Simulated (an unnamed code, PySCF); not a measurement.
# What r²SCAN cost for TiSiH3OCl3

TiSiH3OCl3 has 9 atoms, and is taken here as neutral and with spin multiplicity 1.

Neighbour distances include: Ti–Cl 2.12 to 2.13 Å, Ti–Si 3.31 Å, Ti–O 1.69 Å, Si–O 1.63 Å. Single points, run with the unnamed code. Each run used 2 threads of an Arm Neoverse V1.
- r²SCAN-D4 (def2-SVP, 132 functions; no search from other starts): 4.5 s; energy −2596.03563 hartree, HOMO–LUMO gap 4.43 eV
- HF (STO-3G, 62 functions): 0.60 s; energy −2565.21730 hartree

Another geometry was used too. Neighbour distances include: Ti–Cl 2.13 Å, Ti–Si 3.31 Å, Ti–O 1.69 Å, Si–O 1.63 Å. Single point, computed with PySCF 2.14.0. Settings: def2-TZVPP (305 functions); density fitting; ωB97M-V. Result: energy −2596.79579 hartree, HOMO–LUMO gap 10.70 eV, dipole 2.81 D.

The ωB97M-V/def2-TZVPP run was launched with `python input.py`.

Each time is the wall time of a single run on a shared host, where other jobs can slow it. The times of the unnamed code are those of a development build of December 2026. Unless noted, its times include a search for a lower state from other starts. The results hold for the settings shown, and need not be converged.
